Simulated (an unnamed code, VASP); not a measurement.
# Timings for CH10O5: r²SCAN

The system is a disordered cell of composition CH10O5. A relaxation of the atoms at the r²SCAN-D3(BJ) level (16 atoms, 1×1×1 k mesh) finished in 2.3 min in the unnamed code, on 1 thread of an Arm Neoverse V1.

Starting cell: 16 atoms, edges of 5.839 Å, angles of 90°, 12.44 Å³ per atom. Relaxation of the atoms, computed with the unnamed code. Settings: plane waves to 500 eV with PAW; a 1×1×1 k mesh; no spin polarisation. r²SCAN-D3(BJ) took 2.3 min on 1 thread of an Arm Neoverse V1. Result: gap 4.40 eV.

Another structure of this composition: 16 atoms, edges of 5.657 Å, angles of 90°, 11.31 Å³ per atom. Single point with forces and stress, run with VASP 6.6.1. Settings: plane waves to 520 eV with PAW (C, H, O); a 1×1×1 k mesh; no spin polarisation; PBE-D3(BJ). Result: pressure −0.8 GPa, largest force 0.135 eV/Å.

A busy host probably lengthened the run of PBE-D3(BJ).

The r²SCAN-D3(BJ) run was launched with `dft run input.yaml --threads 1 --pin off --max-ram 3072MiB --backend cpu --events-out ev --progress --plain --runs-dir out`.

Each time is the wall time of a single run on a host shared with other jobs, which makes it rough. The times of the unnamed code are those of a development build of December 2026. Gaps lie between the cell's highest filled and lowest empty level on the k mesh. The 1×1×1 mesh is coarse, and a denser one would cost more. Results belong to these settings; their convergence is not shown here.
